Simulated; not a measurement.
# Timings for C2H4F2O: revPBE0 and PBE0

C2H4F2O has 9 atoms, and is taken here with a charge of −1 and with spin multiplicity 2. A run at the PBE0/def2-TZVPD level (230 basis functions) needed 24 s, on 1 thread of an Arm Neoverse V2.

Neighbour distances include: C–F 1.37 Å, C–O 1.35 Å, C–C 1.50 Å, O–H 0.96 Å. Single point with forces, run with an electronic-structure code. Settings: def2-TZVPP (211 functions); unrestricted. revPBE0 took 14 s on 2 threads of an Arm Neoverse V1. Result: energy −353.43956 hartree.

Another geometry was used too. Neighbour distances include: C–F 1.39 Å, C–O 1.37 Å, C–C 1.52 Å, O–H 0.98 Å. Single point, computed with an electronic-structure code. Settings: def2-TZVPD (230 functions); unrestricted; no search from other starts. PBE0 took 24 s on 1 thread of an Arm Neoverse V2. Result: energy −353.30533 hartree.

The PBE0/def2-TZVPD run was launched with `dft run input.yaml --threads 1 --pin off --max-ram 2610MiB --events-out events.jsonl --progress --plain --runs-dir runs`.

Times are wall-clock times, each measured once on a shared host, where other jobs can slow it. The times of the program are those of a development build of December 2026. Unless noted, its times include a search for a lower state from other starts. The results hold for the settings shown, and need not be converged.
